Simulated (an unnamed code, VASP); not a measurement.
# The cost of calculations on RbTl3

The system is a crystal of composition RbTl3. A run at the r²SCAN level (4 atoms, 8×8×8 k mesh) took 6.5 min in VASP, with 1 MPI rank on an Intel Xeon Platinum 8481C (Sapphire Rapids).

Cell: 4 atoms, space group Fm-3m, edges of 5.824 Å, angles of 60°, 34.92 Å³ per atom. Single points, run with VASP 6.6.1. Settings: no spin polarisation.
- PBE (plane waves to 520 eV with PAW (Rb_sv, Tl_d); 6×6×6 mesh): 35 s with 1 MPI rank on an Intel Xeon Platinum 8559C (Emerald Rapids); no gap, pressure 0.0 GPa
- r²SCAN (plane waves to 550 eV with PAW (Rb_sv, Tl_d); 8×8×8 mesh): 6.5 min with 1 MPI rank on an Intel Xeon Platinum 8481C (Sapphire Rapids); no gap, pressure −1.1 GPa

No ratio is drawn from the two times, since the runs differ in hardware and settings. The time of r²SCAN includes a first step with PBE, which took 80 s.

The starting cell is the same as above. Relaxation of cell and atoms, computed with the unnamed code. Settings: plane waves to 500 eV with PAW; a 10×10×10 k mesh; no spin polarisation; r²SCAN. Result: relaxed volume 32.94 Å³/atom, no gap.

Each step of the r²SCAN (VASP) run was launched with `mpirun -np 1 vasp_std > vasp.out`.

Times are wall-clock times, each measured once on a host shared with other jobs, which makes it rough. The results hold for the settings shown, and need not be converged.
